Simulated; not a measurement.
# How long does r²SCAN take for C5H5BO2?

C5H5BO2 (SMILES O=CC1=C(O)BC=C1) has 13 atoms, and is taken here as neutral and with spin multiplicity 1. A run at the r²SCAN-D4/def2-SVP level (137 basis functions) finished in 1.8 s, on 2 threads of an Intel Xeon 6975P-C (Granite Rapids). Every run below took under ten seconds.

Neighbour distances include: C–O 1.21 to 1.33 Å, C–C 1.35 to 1.48 Å, B–C 1.54 to 1.62 Å, O–H 0.97 Å. Single points, computed with an electronic-structure code. Each run used 2 threads of an Intel Xeon 6975P-C (Granite Rapids).
- r²SCAN-D4 (def2-SVP, 137 functions; no search from other starts): 1.8 s; energy −368.28998 hartree, HOMO–LUMO gap 1.61 eV
- HF (STO-3G, 45 functions): 0.24 s; energy −361.88403 hartree

No cost ratio is given, since the runs differ in settings.

The r²SCAN-D4/def2-SVP run was launched with `dft run input.yaml --threads 2 --pin off --max-ram 5220MiB --events-out events.jsonl --progress --plain --runs-dir runs`.

Each time is the wall time of a single run on a shared host, where other jobs can slow it. The program was a development build of December 2026, and later builds may differ in speed. Unless noted, its times include a search for a lower state from other starts. Results belong to these settings; their convergence is not shown here.
